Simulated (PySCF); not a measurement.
# What OPBE and CAM-B3LYP cost for C7H12F

C7H12F (SMILES FC[C+]1CCCCC1) has 20 atoms, and is taken here with a charge of +1 and with spin multiplicity 1. An NMR calculation at the CAM-B3LYP/pcSseg-1 level (196 basis functions) finished in 40 s in PySCF, on 1 thread of an Arm Neoverse V2. Every run below took under a minute.

Neighbour distances: C–F 1.34 Å, C–C 1.45 to 1.55 Å, C–H 1.10 to 1.12 Å. NMR calculations, computed with PySCF 2.14.0 (with in-house routines). Settings: pcSseg-1 (196 functions); density fitting; continuum solvent, methanol. Each one ran with 1 thread of an Arm Neoverse V2.
- OPBE: 23 s; mean C shielding 98.2 ppm, mean H shielding 27.58 ppm, HOMO–LUMO gap 3.43 eV
- CAM-B3LYP: 40 s; mean C shielding 92.9 ppm, mean H shielding 27.85 ppm, HOMO–LUMO gap 8.31 eV

With matching settings and hardware, CAM-B3LYP took about 1.7 times as long as OPBE.

Each time is the wall time of a single run on a host shared with other jobs, which makes it rough. Results belong to these settings; their convergence is not shown here.
